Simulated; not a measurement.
# The cost of calculations on BSiNH4F

BSiNH4F (SMILES FB[N][SiH3]) has 8 atoms, and is taken here as neutral and with spin multiplicity 2. A run at the r²SCAN-D4/def2-SVP level (80 basis functions) needed 4.2 s, on 1 thread of an Arm Neoverse V1. Every run below took under ten seconds.

Neighbour distances include: Si–N 1.68 Å, B–F 1.33 Å, B–N 1.34 Å, Si–H 1.46 to 1.47 Å. Single points, computed with an electronic-structure code. Settings: unrestricted. Hardware for each run: 1 thread of an Arm Neoverse V1.
- r²SCAN-D4 (def2-SVP, 80 functions; no search from other starts): 4.2 s; energy −471.02465 hartree
- HF (STO-3G, 28 functions): 0.26 s; energy −464.14655 hartree

No cost ratio is given, since the runs differ in settings.

The r²SCAN-D4/def2-SVP run was launched with `dft run input.yaml --threads 1 --pin off --max-ram 2610MiB --events-out events.jsonl --progress --plain --runs-dir runs`.

Times are wall-clock times, each measured once on a host shared with other jobs, which makes it rough. The times of the program are those of a development build of December 2026. Unless noted, its times include a search for a lower state from other starts. Results belong to these settings; their convergence is not shown here.
